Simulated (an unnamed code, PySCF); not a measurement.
# How long does CCSD(T) take for C6H12?

C6H12 (SMILES CC1CCCC1) has 18 atoms, and is taken here as neutral and with spin multiplicity 1. A run at the CCSD(T)/def2-TZVPP level (354 basis functions) finished in 8.0 s in the unnamed code, on one NVIDIA H100 GPU and 2 threads of an AMD EPYC 7R13 (Zen 3).

Neighbour distances: C–C 1.51 to 1.55 Å, C–H 1.09 to 1.10 Å. Single points, run with the unnamed code. Each one ran with one NVIDIA H100 GPU and 2 threads of an AMD EPYC 7R13 (Zen 3).

| Method | Basis | Energy (hartree) | Correlation energy (hartree) | HOMO–LUMO gap (eV) | Dipole (D) | Wall time | Notes |
| --- | --- | --- | --- | --- | --- | --- | --- |
| LDA | def2-TZVPP (354 functions) | −233.71371 | – | 7.44 | – | 1.9 s |  |
| revPBE-D4 | def2-TZVPP (354 functions) | −235.92447 | – | 7.68 | – | 1.8 s |  |
| B97M-V | def2-TZVPP (354 functions) | −235.96553 | – | 8.17 | – | 2.9 s |  |
| r²SCAN-D4 | def2-TZVPP (354 functions) | −235.80778 | – | 8.61 | 0.10 | 2.6 s | also forces |
| CAM-B3LYP-D4 | def2-TZVPP (354 functions) | −235.82520 | – | 11.99 | – | 4.1 s |  |
| HSE06-D4 | def2-TZVPP (354 functions) | −235.65978 | – | 9.02 | – | 2.9 s |  |
| PBE0-D4 | def2-TZVPP (354 functions) | −235.67596 | – | 9.79 | – | 2.0 s |  |
| B2PLYP | def2-TZVPP (354 functions) | −235.72345 | – | – | – | 2.8 s | 6 frozen orbitals |
| MP2 | def2-QZVPP (702 functions) | −235.40074 | −1.10595 | – | – | 6.0 s | 6 frozen orbitals |
| RPA@PBE | def2-TZVPP (354 functions) | −235.97565 | −1.74542 | – | – | 3.3 s | 6 frozen orbitals |
| CCSD(T) | def2-TZVPP (354 functions) | −235.43150 | −1.14747 | – | – | 8.0 s | 6 frozen orbitals |

No ratio to LDA/def2-TZVPP is drawn for the higher levels, because of different settings or a GPU on a shared host.

Another geometry was used too. Neighbour distances: C–C 1.52 to 1.55 Å, C–H 1.10 to 1.11 Å. NMR calculations, computed with PySCF 2.14.0 (with in-house routines). Settings: pcSseg-1 (162 functions); density fitting. Hardware for each run: 1 thread of an Arm Neoverse V1.

| Method | Mean C shielding (ppm) | Mean H shielding (ppm) | HOMO–LUMO gap (eV) |
| --- | --- | --- | --- |
| KT2 | 151.1 | 29.81 | 7.84 |
| B3LYP | 146.9 | 30.05 | 9.53 |

The CCSD(T)/def2-TZVPP run was launched with `dft run in.yaml --threads 2 --pin off --events-out ev --progress --plain --max-ram 20480MiB --backend cuda --devices 0, --max-vram 18GiB`.

Times are wall-clock times, each measured once on a shared host, where other jobs can slow it. Other jobs may have used the GPU too. The times of the unnamed code are those of a development build of December 2026. Unless noted, its times include a search for a lower state from other starts. Results belong to these settings; their convergence is not shown here.
